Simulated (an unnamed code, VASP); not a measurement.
# SnC2 at 2 levels of theory: results, times and hardware

The system is a crystal of composition SnC2. A relaxation of cell and atoms at the r²SCAN level (3 atoms, 10×10×10 k mesh) took 55 s in the unnamed code, on 1 thread of an Arm Neoverse V1.

Starting cell: 3 atoms, space group I4/mmm, edges of 4.351 Å, angles of 124.7°, 124.7° and 82.1°, 17.85 Å³ per atom. Relaxation of cell and atoms, computed with the unnamed code. Settings: plane waves to 500 eV with PAW; a 10×10×10 k mesh; no spin polarisation. r²SCAN took 55 s on 1 thread of an Arm Neoverse V1. Result: relaxed volume 17.91 Å³/atom, gap 1.04 eV.

Starting cell: 3 atoms, space group I4/mmm, edges of 4.268 Å, angles of 125°, 125° and 81.5°, 16.74 Å³ per atom. Relaxation of cell and atoms, run with VASP 6.6.1. Settings: plane waves to 600 eV with PAW (C, Sn_d); a 12×12×12 k mesh; no spin polarisation; LDA with 1 MPI rank on an Intel Xeon Platinum 8375C (Ice Lake). Result: relaxed volume 16.74 Å³/atom, gap 0.22 eV.

The r²SCAN run was launched with `dft run input.yaml --threads 1 --pin off --max-ram 2560MiB --backend cpu --events-out ev --progress --plain --runs-dir out`.

Times are wall-clock times, each measured once on a shared host, where other jobs can slow it. The times of the unnamed code are those of a development build of December 2026. Gaps are read on the k mesh, which can miss the band edges. Results belong to these settings; their convergence is not shown here.
